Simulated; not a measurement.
# C2H13PSi3: results and run times by method

C2H13PSi3 (SMILES C[SiH2]P([SiH3])[SiH2]C) has 19 atoms, and is taken here as neutral and with spin multiplicity 1. A run at the CCSD(T)/def2-SVP level (165 basis functions) finished in 35 s, on 4 threads of an Arm Neoverse V1. Every run below took under a minute.

Neighbour distances: Si–P 2.27 to 2.28 Å, Si–C 1.89 Å, Si–H 1.49 to 1.50 Å, C–H 1.10 Å. Single points, run with an electronic-structure code. Hardware for each run: 4 threads of an Arm Neoverse V1.
- MP2 (def2-TZVPP, 412 functions; 22 frozen orbitals): 14 s; energy −1291.85611 hartree, correlation energy −0.89899 hartree
- CCSD(T) (def2-SVP, 165 functions; 22 frozen orbitals): 35 s; energy −1291.29046 hartree, correlation energy −0.84681 hartree

No ratio is drawn from the two times, since the runs differ in settings.

Another geometry was used too. Neighbour distances: Si–P 2.22 to 2.23 Å, Si–C 1.90 Å, Si–H 1.46 to 1.47 Å, C–H 1.09 Å. Single point, computed with an electronic-structure code. Settings: def2-SVP (165 functions); no search from other starts. r²SCAN-D4 took 3.3 s on 4 threads of an Arm Neoverse V1. Result: energy −1293.30826 hartree.

The CCSD(T)/def2-SVP run was launched with `dft run input.yaml --threads 4 --pin off --max-ram 7830MiB --events-out events.jsonl --progress --plain --runs-dir runs`.

Times are wall-clock times, each measured once on a shared host, where other jobs can slow it. The times of the program are those of a development build of December 2026. Unless noted, its times include a search for a lower state from other starts. Results belong to these settings; their convergence is not shown here.
